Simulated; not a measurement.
# How long does CCSD(T) take for C4H6AlFO2?

C4H6AlFO2 (SMILES [CH3][AlH-]1[O]C(F)=CC=[O+]1) has 14 atoms, and is taken here as neutral and with spin multiplicity 1. A run at the CCSD(T)/def2-SVP level (146 basis functions) needed 38 s, on 4 threads of an Arm Neoverse V1. Every run below took under a minute.

Neighbour distances include: Al–O 1.87 to 1.91 Å, Al–C 1.96 Å, C–F 1.32 Å, C–O 1.25 to 1.27 Å. Single points, run with an electronic-structure code. Each one ran with 4 threads of an Arm Neoverse V1.

| Method | Basis | Energy (hartree) | Correlation energy (hartree) | Wall time | Notes |
| --- | --- | --- | --- | --- | --- |
| MP2 | def2-TZVPP (343 functions) | −647.74845 | −1.42447 | 9.6 s | 12 frozen orbitals |
| CCSD(T) | def2-SVP (146 functions) | −646.97550 | −1.21555 | 38 s | 12 frozen orbitals |

No cost ratio is given, since the runs differ in settings.

Another geometry was used too. Neighbour distances include: Al–O 1.83 to 1.88 Å, Al–C 1.99 Å, C–F 1.35 Å, C–O 1.24 to 1.27 Å. Single point, run with an electronic-structure code. Settings: def2-SVP (146 functions); no search from other starts. r²SCAN-D4 took 2.2 s on 4 threads of an Arm Neoverse V1. Result: energy −648.23810 hartree.

The CCSD(T)/def2-SVP run was launched with `dft run input.yaml --threads 4 --pin off --max-ram 7830MiB --events-out events.jsonl --progress --plain --runs-dir runs`.

Each time is the wall time of a single run on a host shared with other jobs, which makes it rough. The program was a development build of December 2026, and later builds may differ in speed. Unless noted, its times include a search for a lower state from other starts. The results hold for the settings shown, and need not be converged.
